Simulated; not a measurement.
# MoH3SO3F at 4 levels of theory: results, times and hardware

MoH3SO3F has 9 atoms, and is taken here as neutral and with spin multiplicity 3, which need not be its ground state. A run at the CCSD(T)/def2-SVP level (120 basis functions) finished in 2.9 min, on 2 threads of an Arm Neoverse V2.

Neighbour distances: Mo–S 2.30 Å, Mo–F 1.90 Å, Mo–O 1.83 to 1.89 Å, O–H 0.97 Å. Single points, run with an electronic-structure code. Settings: unrestricted; core potential. Hardware for each run: 2 threads of an Arm Neoverse V2.
- MP2 (def2-TZVPP, 264 functions; 9 frozen orbitals): 41 s; energy −792.76618 hartree, correlation energy −1.66830 hartree
- CCSD(T) (def2-SVP, 120 functions; 9 frozen orbitals): 2.9 min; energy −791.79467 hartree, correlation energy −1.28538 hartree

No cost ratio is given, since the runs differ in settings.

Another geometry was used too. Neighbour distances: Mo–S 2.09 Å, Mo–F 1.92 Å, Mo–O 1.84 to 1.87 Å, O–H 0.96 to 0.97 Å. Single point, computed with an electronic-structure code. Settings: def2-SVPD (177 functions); unrestricted; core potential. PBE0 took 51 s on 2 threads of an Arm Neoverse V2. Result: energy −792.95023 hartree.

Another geometry was used too. Neighbour distances: Mo–S 2.59 Å, Mo–F 1.89 Å, Mo–O 1.73 to 1.77 Å, O–H 0.96 Å. Single point, computed with an electronic-structure code. Settings: def2-SVP (120 functions); unrestricted; no search from other starts; core potential. r²SCAN-D4 took 8.4 s on 2 threads of an Arm Neoverse V2. Result: energy −793.24979 hartree.

The CCSD(T)/def2-SVP run was launched with `dft run input.yaml --threads 2 --pin off --max-ram 5220MiB --events-out events.jsonl --progress --plain --runs-dir runs`.

Each time is the wall time of a single run on a host shared with other jobs, which makes it rough. The times of the program are those of a development build of December 2026. Unless noted, its times include a search for a lower state from other starts. Results belong to these settings; their convergence is not shown here.
